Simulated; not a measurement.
# The cost of calculations on NbF5

NbF5 has 6 atoms, and is taken here as neutral and with spin multiplicity 3, which need not be its ground state. A run at the CCSD(T)/def2-SVP level (101 basis functions) finished in 56 s, on 2 threads of an Intel Xeon 6975P-C (Granite Rapids). Every run below took under a minute.

Neighbour distances: Nb–F 1.84 to 1.87 Å. Single points, run with an electronic-structure code. Settings: def2-TZVP (195 functions); unrestricted; no search from other starts; core potential. Each run used 2 threads of an AMD EPYC 7R13 (Zen 3).

| Method | Energy (hartree) | Wall time | Notes |
| --- | --- | --- | --- |
| PBE-D4 | −556.09810 | 12 s | started from an earlier run |
| r²SCAN-D4 | −556.36267 | 52 s | started from an earlier run |
| PBE0-D4 | −556.01821 | 37 s |  |

No ratio to PBE-D4 is drawn for r²SCAN-D4 or PBE0-D4, because of different settings or a start from an earlier run.

Another geometry was used too. Neighbour distances: Nb–F 1.85 to 2.18 Å. Single points, computed with an electronic-structure code. Settings: unrestricted; core potential. Each one ran with 2 threads of an Intel Xeon 6975P-C (Granite Rapids).

| Method | Basis | Energy (hartree) | Correlation energy (hartree) | Wall time | Notes |
| --- | --- | --- | --- | --- | --- |
| MP2 | def2-TZVPP (211 functions) | −555.58519 | −1.62666 | 25 s | 5 frozen orbitals |
| CCSD(T) | def2-SVP (101 functions) | −554.52384 | −1.22107 | 56 s | 5 frozen orbitals |

No ratio is drawn from the two times, since the runs differ in settings.

The CCSD(T)/def2-SVP run was launched with `dft run input.yaml --threads 2 --pin off --max-ram 5220MiB --events-out events.jsonl --progress --plain --runs-dir runs`.

Each time is the wall time of a single run on a host shared with other jobs, which makes it rough. The program was a development build of December 2026, and later builds may differ in speed. Unless noted, its times include a search for a lower state from other starts. Results belong to these settings; their convergence is not shown here.
